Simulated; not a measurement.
# Timings for BH3O3F: PBE, CCSD(T) and more

BH3O3F (SMILES OB(O)O.[F-]) has 8 atoms, and is taken here with a charge of −1 and with spin multiplicity 1. A run at the CCSD(T)/def2-TZVPPD level (248 basis functions) took 2.2 min, on 4 threads of an Arm Neoverse V2.

Neighbour distances: B–O 1.36 to 1.40 Å, O–H 0.96 to 1.03 Å. No bond of normal length joins F and BH3O3, which come within 1.48 Å. Single points, computed with an electronic-structure code. Each one ran with 4 threads of an Arm Neoverse V2.

| Method | Basis | Energy (hartree) | Correlation energy (hartree) | Wall time | Notes |
| --- | --- | --- | --- | --- | --- |
| BLYP-D4 | def2-TZVPPD (248 functions) | −352.54409 | – | 1.9 s |  |
| PBE-D4 | def2-TZVPPD (248 functions) | −352.21827 | – | 1.6 s |  |
| B97M-V | def2-TZVPPD (248 functions) | −352.48026 | – | 6.0 s |  |
| r²SCAN-D4 | def2-TZVPPD (248 functions) | −352.41701 | – | 3.1 s |  |
| HF | STO-3G (28 functions) | −345.60371 | – | 0.10 s |  |
| B3LYP-D4 | def2-TZVPPD (248 functions) | −352.60018 | – | 2.1 s |  |
| HSE06-D4 | def2-TZVPPD (248 functions) | −352.19757 | – | 2.1 s |  |
| ωB97M-V | def2-TZVPPD (248 functions) | −352.48394 | – | 6.5 s |  |
| B2PLYP | def2-TZVPPD (248 functions) | −352.36836 | – | 4.5 s | 5 frozen orbitals |
| MP2 | def2-QZVPPD (426 functions) | −352.05313 | −1.20584 | 12 s | 5 frozen orbitals |
| CCSD(T) | def2-TZVPPD (248 functions) | −351.99382 | −1.16099 | 2.2 min | 5 frozen orbitals |

On like hardware and at like settings, ωB97M-V/def2-TZVPPD took about 4.2 times as long as PBE-D4/def2-TZVPPD, B2PLYP/def2-TZVPPD about 2.9 times and CCSD(T)/def2-TZVPPD about 86 times. No ratio to PBE-D4/def2-TZVPPD is drawn for MP2/def2-QZVPPD, since the runs differ in settings.

The CCSD(T)/def2-TZVPPD run was launched with `dft run in.yaml --threads 4 --pin off --events-out ev --progress --plain --max-ram 9574MiB`.

Times are wall-clock times, each measured once on a host shared with other jobs, which makes it rough. The times of the program are those of a development build of December 2026. Unless noted, its times include a search for a lower state from other starts. Results belong to these settings; their convergence is not shown here.
